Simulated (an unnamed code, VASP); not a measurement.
# How long does r²SCAN take for Al2Si?

The system is a crystal of composition Al2Si. A relaxation of cell and atoms at the r²SCAN level (3 atoms, 10×10×10 k mesh) needed 48 s in the unnamed code, on 1 thread of an Arm Neoverse V2.

Starting cell: 3 atoms, space group I4/mmm, edges of 4.474 Å, angles of 141.8°, 141.8° and 55.2°, 11.36 Å³ per atom. Relaxation of cell and atoms, run with the unnamed code. Settings: plane waves to 500 eV with PAW; a 10×10×10 k mesh; no spin polarisation. r²SCAN took 48 s on 1 thread of an Arm Neoverse V2. Result: relaxed volume 15.50 Å³/atom, no gap.

Starting cell: 3 atoms, space group I4/mmm, edges of 4.185 Å, angles of 125°, 125° and 81.5°, 15.78 Å³ per atom. Relaxation of cell and atoms, computed with VASP 6.6.1. Settings: plane waves to 500 eV with PAW (Al, Si); a 6×6×6 k mesh; no spin polarisation; PBE with 1 MPI rank on an AMD EPYC (Zen 5). Result: relaxed volume 16.00 Å³/atom, no gap.

The r²SCAN run was launched with `dft run input.yaml --threads 1 --pin off --max-ram 2560MiB --backend cpu --events-out ev --progress --plain --runs-dir out`.

Each time is the wall time of a single run on a shared host, where other jobs can slow it. The unnamed code was a development build of December 2026, and later builds may differ in speed. The results hold for the settings shown, and need not be converged.
